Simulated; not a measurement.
# How long does r²SCAN take for ScPd2Pb?

The system is a crystal of composition ScPd2Pb. A relaxation of cell and atoms at the r²SCAN level (4 atoms, 12×12×12 k mesh) needed 1.7 min, on 1 thread of an Arm Neoverse V1.

Starting cell: 4 atoms, space group Fm-3m, edges of 4.699 Å, angles of 60°, 18.34 Å³ per atom. Relaxations of cell and atoms, computed with an electronic-structure code. Settings: a 12×12×12 k mesh; no spin polarisation.
- PBE (plane waves to 420 eV with PAW): 60 s on 1 thread of an Arm Neoverse V2; relaxed volume 18.78 Å³/atom, no gap
- r²SCAN (plane waves to 500 eV with PAW): 1.7 min on 1 thread of an Arm Neoverse V1; relaxed volume 18.27 Å³/atom, no gap

No ratio is drawn from the two times, since the runs differ in hardware and settings.

The r²SCAN run was launched with `dft run input.yaml --threads 1 --pin off --max-ram 2560MiB --backend cpu --events-out ev --progress --plain --runs-dir out`.

Each time is the wall time of a single run on a host shared with other jobs, which makes it rough. The program was a development build of December 2026, and later builds may differ in speed. The results hold for the settings shown, and need not be converged.
